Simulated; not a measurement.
# What HF and r²SCAN cost for CH6AlNZn

CH6AlNZn has 10 atoms, and is taken here as neutral and with spin multiplicity 1. A run at the r²SCAN-D4/def2-SVP level (107 basis functions) needed 2.1 s, on 2 threads of an Arm Neoverse V1. Every run below took under ten seconds.

Neighbour distances include: Zn–Al 2.98 Å, Zn–N 1.86 Å, Al–N 1.77 Å, Al–C 1.98 Å. Single points, run with an electronic-structure code. Hardware for each run: 2 threads of an Arm Neoverse V1.

| Method | Basis | Energy (hartree) | Wall time | Notes |
| --- | --- | --- | --- | --- |
| r²SCAN-D4 | def2-SVP (107 functions) | −2117.81897 | 2.1 s | no search from other starts |
| HF | STO-3G (43 functions) | −2090.89374 | 0.66 s |  |

No ratio is drawn from the two times, since the runs differ in settings.

The r²SCAN-D4/def2-SVP run was launched with `dft run input.yaml --threads 2 --pin off --max-ram 4350MiB --events-out events.jsonl --progress --plain --runs-dir runs`.

Times are wall-clock times, each measured once on a shared host, where other jobs can slow it. The times of the program are those of a development build of December 2026. Unless noted, its times include a search for a lower state from other starts. The results hold for the settings shown, and need not be converged.
